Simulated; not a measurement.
# Timings for Si2NHOF2: HF and r²SCAN

Si2NHOF2 (SMILES N=[Si](F)[O+]=[Si]F) has 7 atoms, and is taken here with a charge of +1 and with spin multiplicity 2. A run at the r²SCAN-D4/def2-SVP level (97 basis functions) needed 3.3 s, on 2 threads of an Intel Xeon Platinum 8259CL (Cascade Lake). Every run below took under ten seconds.

Neighbour distances: Si–F 1.57 to 1.58 Å, Si–O 1.57 to 1.65 Å, Si–N 1.61 Å, N–H 1.01 Å. Single points, run with an electronic-structure code. Settings: unrestricted. Hardware for each run: 2 threads of an Intel Xeon Platinum 8259CL (Cascade Lake).

| Method | Basis | Energy (hartree) | Wall time | Notes |
| --- | --- | --- | --- | --- |
| r²SCAN-D4 | def2-SVP (97 functions) | −908.39755 | 3.3 s | no search from other starts |
| HF | STO-3G (39 functions) | −895.24864 | 2.0 s |  |

No cost ratio is given, since the runs differ in settings.

The r²SCAN-D4/def2-SVP run was launched with `dft run input.yaml --threads 2 --pin off --max-ram 4350MiB --events-out events.jsonl --progress --plain --runs-dir runs`.

Times are wall-clock times, each measured once on a host shared with other jobs, which makes it rough. The times of the program are those of a development build of December 2026. Unless noted, its times include a search for a lower state from other starts. The results hold for the settings shown, and need not be converged.
